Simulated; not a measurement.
# What PBE and HSE06 cost for Mo17CuHS36

The system is a supercell of composition Mo17CuHS36 with a charge of −1 per cell. A run at the HSE06 level (55 atoms, 1×1×1 shifted k mesh) took 2.2 min, on one NVIDIA H100 GPU and 2 threads of an AMD EPYC 7R13 (Zen 3), building on an earlier run.

Cell: 55 atoms, edges of 9.367, 9.367 and 12.083 Å, angles of 90°, 90° and 120°, 16.69 Å³ per atom. Single points with forces, computed with an electronic-structure code. Settings: a 1×1×1 shifted k mesh; spin-polarised; total moment held. Each one ran with one NVIDIA H100 GPU and 2 threads of an AMD EPYC 7R13 (Zen 3).
- PBE (plane waves to 550 eV with PAW (an earlier set)): 9.7 s; gap 0.18 eV, largest force 0.027 eV/Å, net moment 1.00 μB
- r²SCAN (plane waves to 500 eV with PAW (an earlier set)): 22 s; gap 0.17 eV, largest force 0.395 eV/Å, net moment 1.00 μB
- HSE06 (plane waves to 420 eV with PAW (an earlier set); started from an earlier run; also populations, field gradients and analysis of states): 2.2 min; largest force 0.954 eV/Å

No ratio to PBE is drawn for r²SCAN or HSE06, since the runs differ in settings. At one k point in this cell, the results of HSE06 may be off.

Each time is the wall time of a single run on a host shared with other jobs, which makes it rough. Other jobs may have used the GPU too. The program was a development build of December 2026, and later builds may differ in speed. With spin, its times can include a search for a lower state. Gaps lie between the cell's highest filled and lowest empty level on the k mesh. The 1×1×1 mesh is coarse, and a denser one would cost more. The results hold for the settings shown, and need not be converged.
